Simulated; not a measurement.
# Timings for Al9B: PBE, PBE0 and more

Al9B has 10 atoms, and is taken here with a charge of +1 and with spin multiplicity 2. A run at the PBE0-D4/def2-TZVP level (364 basis functions) took 77 s, on 4 threads of an Arm Neoverse V1.

Neighbour distances: Al–Al 2.56 to 2.97 Å, Al–B 2.07 to 2.28 Å. Single points, run with an electronic-structure code. Settings: def2-TZVP (364 functions); unrestricted; no search from other starts. Hardware for each run: 4 threads of an Arm Neoverse V1.

| Method | Energy (hartree) | Wall time | Notes |
| --- | --- | --- | --- |
| LDA | −2197.00580 | 13 s | started from an earlier run |
| PBE-D4 | −2205.42622 | 25 s | started from an earlier run |
| PBE0-D4 | −2205.58800 | 77 s |  |

No ratio to PBE-D4 is drawn for PBE0-D4, since the runs differ in settings.

The PBE0-D4 run was launched with `dft run in.yaml --threads 4 --pin off --events-out ev --progress --plain --max-ram 6963MiB`.

Times are wall-clock times, each measured once on a host shared with other jobs, which makes it rough. The program was a development build of December 2026, and later builds may differ in speed. The results hold for the settings shown, and need not be converged.
